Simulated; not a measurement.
# Li7H6 at 10 levels of theory: results, times and hardware

Li7H6 has 13 atoms, and is taken here as neutral and with spin multiplicity 4, which need not be its ground state. A run at the CCSD(T)/def2-TZVP level (134 basis functions) needed 1.8 min, on 2 threads of an Arm Neoverse V2, building on an earlier run. Every run below took under five minutes.

Neighbour distances: Li–Li 2.54 to 3.00 Å, Li–H 1.76 to 1.96 Å, H–H 0.77 Å. Single points, run with an electronic-structure code. Settings: unrestricted; no search from other starts. Hardware for each run: 2 threads of an Arm Neoverse V2.

| Method | Basis | Energy (hartree) | Correlation energy (hartree) | Wall time | Notes |
| --- | --- | --- | --- | --- | --- |
| PBE-D4 | def2-TZVP (134 functions) | −56.05520 | – | 3.3 s | started from an earlier run |
| B97M-V | def2-TZVP (134 functions) | −56.42450 | – | 18 s | started from an earlier run |
| r²SCAN-D4 | def2-TZVP (134 functions) | −56.19296 | – | 7.5 s | started from an earlier run |
| HF | STO-3G (41 functions) | −54.78617 | – | 0.20 s |  |
| B3LYP-D4 | def2-TZVP (134 functions) | −56.30875 | – | 4.5 s | started from an earlier run |
| BHLYP-D4 | def2-TZVP (134 functions) | −56.21172 | – | 4.2 s | started from an earlier run |
| PBE0-D4 | def2-TZVP (134 functions) | −56.09306 | – | 4.2 s | started from an earlier run |
| PBE-QIDH | def2-TZVP (134 functions) | −56.09459 | – | 5.5 s | no frozen orbitals; started from an earlier run |
| RPA@PBE | def2-TZVP (134 functions) | −56.41043 | −0.81229 | 6.5 s | no frozen orbitals; started from an earlier run |
| CCSD(T) | def2-TZVP (134 functions) | −56.05517 | −0.42609 | 1.8 min | no frozen orbitals; started from an earlier run |

No ratio to PBE-D4/def2-TZVP is drawn for the higher levels, because of different settings or a start from an earlier run.

The CCSD(T)/def2-TZVP run was launched with `dft run in.yaml --threads 2 --pin off --events-out ev --progress --plain --max-ram 4352MiB`.

Each time is the wall time of a single run on a host shared with other jobs, which makes it rough. The program was a development build of December 2026, and later builds may differ in speed. Results belong to these settings; their convergence is not shown here.
